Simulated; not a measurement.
# How long does CCSD(T) take for MgSnH2O2Cl2?

MgSnH2O2Cl2 has 8 atoms, and is taken here as neutral and with spin multiplicity 1. A run at the CCSD(T)/def2-SVP level (118 basis functions) took 17 s, on 2 threads of an Intel Xeon Platinum 8581C (Emerald Rapids). Every run below took under a minute.

Neighbour distances include: Sn–Cl 2.71 Å, Mg–Sn 3.42 Å, Sn–O 1.99 to 2.21 Å, Mg–Cl 2.21 to 2.36 Å. Single points, computed with an electronic-structure code. Settings: core potential. Each run used 2 threads of an Intel Xeon Platinum 8581C (Emerald Rapids).
- MP2 (def2-TZVPP, 256 functions; 17 frozen orbitals): 7.2 s; energy −1484.60280 hartree, correlation energy −1.37633 hartree
- CCSD(T) (def2-SVP, 118 functions; 17 frozen orbitals): 17 s; energy −1483.47959 hartree, correlation energy −0.83375 hartree

No ratio is drawn from the two times, since the runs differ in settings.

Another geometry was used too. Neighbour distances include: Sn–Cl 2.53 Å, Mg–Sn 3.41 Å, Sn–O 2.01 to 2.40 Å, Mg–Cl 2.13 to 2.32 Å. Single point, computed with an electronic-structure code. Settings: def2-SVP (118 functions); no search from other starts; core potential. r²SCAN-D4 took 1.8 s on 2 threads of an Intel Xeon Platinum 8581C (Emerald Rapids). Result: energy −1486.13812 hartree.

The CCSD(T)/def2-SVP run was launched with `dft run input.yaml --threads 2 --pin off --max-ram 4350MiB --events-out events.jsonl --progress --plain --runs-dir runs`.

Times are wall-clock times, each measured once on a host shared with other jobs, which makes it rough. The times of the program are those of a development build of December 2026. Unless noted, its times include a search for a lower state from other starts. The results hold for the settings shown, and need not be converged.
